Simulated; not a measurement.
# SiF2: results and run times by method

The system is a crystal of composition SiF2. A run at the r²SCAN level (6 atoms, 14×14×10 k mesh) finished in 2.6 min, on 1 thread of an Intel Xeon Platinum 8259CL (Cascade Lake).

Starting cell: 6 atoms, space group Cmcm, edges of 9.817, 9.817 and 3.754 Å, angles of 90°, 90° and 165.2°, 15.37 Å³ per atom. Relaxation of cell and atoms, computed with an electronic-structure code. Settings: plane waves to 420 eV with PAW; a 14×14×10 k mesh; no spin polarisation. PBE took 13 min on 1 thread of an Intel Xeon Platinum 8259CL (Cascade Lake). Result: relaxed volume 16.08 Å³/atom, gap 0.34 eV.

Another cell: 6 atoms, space group Cmcm, edges of 10.208, 10.208 and 3.756 Å, angles of 90°, 90° and 165.7°, 16.08 Å³ per atom. Single point with forces and stress, computed with an electronic-structure code. Settings: plane waves to 500 eV with PAW; a 14×14×10 k mesh; no spin polarisation. r²SCAN took 2.6 min on 1 thread of an Intel Xeon Platinum 8259CL (Cascade Lake). Result: gap 0.72 eV, pressure −3.8 GPa, largest force 0.614 eV/Å.

The forces show that the atoms are well away from equilibrium.

The r²SCAN run was launched with `dft run input.yaml --threads 1 --pin off --max-ram 2560MiB --backend cpu --events-out ev --progress --plain --runs-dir out`.

Times are wall-clock times, each measured once on a shared host, where other jobs can slow it. The program was a development build of December 2026, and later builds may differ in speed. Gaps are read on the k mesh, which can miss the band edges. The results hold for the settings shown, and need not be converged.
